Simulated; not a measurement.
How long does HSE06 take for LuAlAs2?

The system is a crystal of composition LuAlAs2. A run at the HSE06 level (4 atoms, 4×4×4 k mesh) needed 53 s, on 4 threads of an Arm Neoverse N1. Every run below took under a minute.

Cell: 4 atoms, space group R-3m, edges of 6.693 Å, angles of 33.7°, 20.52 Å³ per atom. Single points, run with an electronic-structure code. Settings: no spin polarisation.

Method  Basis        k mesh  Gap (eV)  Pressure (GPa)  Largest force (eV/Å)  Wall time  Hardware                                               Notes
PBE     PAW, 420 eV  6×6×6   none      1.7             0.058                 3.6 s      4 threads, Arm Neoverse N1                             also forces and stress
r²SCAN  PAW, 500 eV  6×6×6   none      –               –                     7.1 s      4 threads, Intel Xeon Platinum 8559C (Emerald Rapids)  also bands on a path and Wannier functions
HSE06   PAW, 420 eV  4×4×4   none      0.5             0.197                 53 s       4 threads, Arm Neoverse N1                             also forces, stress and fields on a grid

No ratio to PBE is drawn for r²SCAN or HSE06, since the runs differ in hardware or settings.

The HSE06 run was launched with:
    dft run input.yaml --threads 4 --pin off --max-ram 3686MiB --backend cpu --events-out ev --progress --plain --runs-dir out

Times are wall-clock times, each measured once on a host shared with other jobs, which makes it rough. The program was a development build of December 2026, and later builds may differ in speed. The 4×4×4 mesh is coarse, and a denser one would cost more. Results belong to these settings; their convergence is not shown here.
